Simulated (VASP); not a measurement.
# How long does r²SCAN take for Li3GeN2?

The system is a crystal of composition Li3GeN2. A run at the r²SCAN level (6 atoms, 10×10×6 k mesh) took 10 min in VASP, with 1 MPI rank on an Intel Xeon.

Cell: 6 atoms, space group P-4m2, edges of 3.572, 3.572 and 4.921 Å, angles of 90°, 10.47 Å³ per atom. Single points with forces and stress, computed with VASP 6.6.1. Settings: a 10×10×6 k mesh; no spin polarisation.
- PBE (plane waves to 750 eV with PAW (Ge_d, Li_sv, N)): 2.2 min with 1 MPI rank on an AMD EPYC (Zen 5); no gap, pressure −0.1 GPa, largest force 0.014 eV/Å
- r²SCAN (plane waves to 830 eV with PAW (Ge_d, Li_sv, N)): 10 min with 1 MPI rank on an Intel Xeon; no gap, pressure −2.8 GPa, largest force 0.163 eV/Å

No cost ratio is given, since the runs differ in hardware and settings. The time of r²SCAN includes a first step with PBE, which took 2.5 min.

Each step of the r²SCAN run was launched with `mpirun -np 1 vasp_std > vasp.out`.

Times are wall-clock times, each measured once on a host shared with other jobs, which makes it rough. The results hold for the settings shown, and need not be converged.
